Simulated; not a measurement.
# The cost of calculations on NaB2GeH3

NaB2GeH3 has 7 atoms, and is taken here as neutral and with spin multiplicity 1. A run at the r²SCAN-D4/def2-SVP level (90 basis functions) needed 1.6 s, on 2 threads of an Arm Neoverse V1. Every run below took under ten seconds.

Neighbour distances include: Na–Ge 2.79 Å, B–Ge 1.89 to 2.34 Å, Na–B 2.30 Å, B–B 1.47 Å. No bond of normal length joins NaB2GeH, H and H, which come within 0.80 Å. Single points, computed with an electronic-structure code. Each run used 2 threads of an Arm Neoverse V1.

| Method | Basis | Energy (hartree) | Wall time | Notes |
| --- | --- | --- | --- | --- |
| r²SCAN-D4 | def2-SVP (90 functions) | −2290.25145 | 1.6 s | no search from other starts |
| HF | STO-3G (40 functions) | −2261.87332 | 0.18 s |  |

No cost ratio is given, since the runs differ in settings.

The r²SCAN-D4/def2-SVP run was launched with `dft run input.yaml --threads 2 --pin off --max-ram 4350MiB --events-out events.jsonl --progress --plain --runs-dir runs`.

Times are wall-clock times, each measured once on a host shared with other jobs, which makes it rough. The program was a development build of December 2026, and later builds may differ in speed. Unless noted, its times include a search for a lower state from other starts. The results hold for the settings shown, and need not be converged.
